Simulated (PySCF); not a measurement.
# DyNH3Cl3: results and run times by method

DyNH3Cl3 has 8 atoms, and is taken here with a charge of +1 and with spin multiplicity 1. A run at the CAM-B3LYP level (113 basis functions) finished in 11 s in PySCF, on 2 threads of an Arm Neoverse V1, building on an earlier run. Every run below took under a minute.

Neighbour distances: Dy–Cl 2.34 Å, Dy–N 2.35 Å, N–H 1.03 Å. Single points with forces, run with PySCF 2.14.0. Settings: Dy lcecp-2-SVP with ECP54, Cl def2-SVP, N def2-SVP, H def2-SVP (113 functions); density fitting; 8 f electrons in the core, outside the multiplicity; started from an earlier run. Each run used 2 threads of an Arm Neoverse V1.
- BP86: 9.2 s; energy −1480.93730 hartree, HOMO–LUMO gap 4.49 eV
- CAM-B3LYP: 11 s; energy −1480.69735 hartree, HOMO–LUMO gap 8.97 eV

No ratio is drawn from the two times, because of a start from an earlier run.

The CAM-B3LYP run was launched with `OMP_NUM_THREADS=2 python run.py`.

Times are wall-clock times, each measured once on a shared host, where other jobs can slow it. Results belong to these settings; their convergence is not shown here.
